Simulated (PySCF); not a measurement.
# The cost of calculations on C5H13B2Pr

C5H13B2Pr has 21 atoms, and is taken here with a charge of +1 and with spin multiplicity 1. A run at the M06-L level (193 basis functions) needed 87 s in PySCF, on 4 threads of an Intel Xeon at 2.5 GHz (Skylake/Cascade Lake), building on an earlier run. Every run below took under five minutes.

Neighbour distances include: Pr–C 2.60 to 2.64 Å, Pr–B 2.43 Å, C–C 1.42 to 1.43 Å, Pr–H 2.12 to 2.31 Å. Single points with forces, run with PySCF 2.14.0. Settings: Pr lcecp-2-SVP with ECP47, C def2-SVP, H def2-SVP, B def2-SVP (193 functions); density fitting; one f electron in the core, outside the multiplicity; started from an earlier run. Each run used 4 threads of an Intel Xeon at 2.5 GHz (Skylake/Cascade Lake).
- M06-L: 87 s; energy −286.92919 hartree, HOMO–LUMO gap 3.62 eV
- HF: 20 s; energy −284.62857 hartree, HOMO–LUMO gap 9.73 eV

No ratio is drawn from the two times, because of a start from an earlier run.

The M06-L run was launched with `OMP_NUM_THREADS=4 python run.py`.

Times are wall-clock times, each measured once on a host shared with other jobs, which makes it rough. Results belong to these settings; their convergence is not shown here.
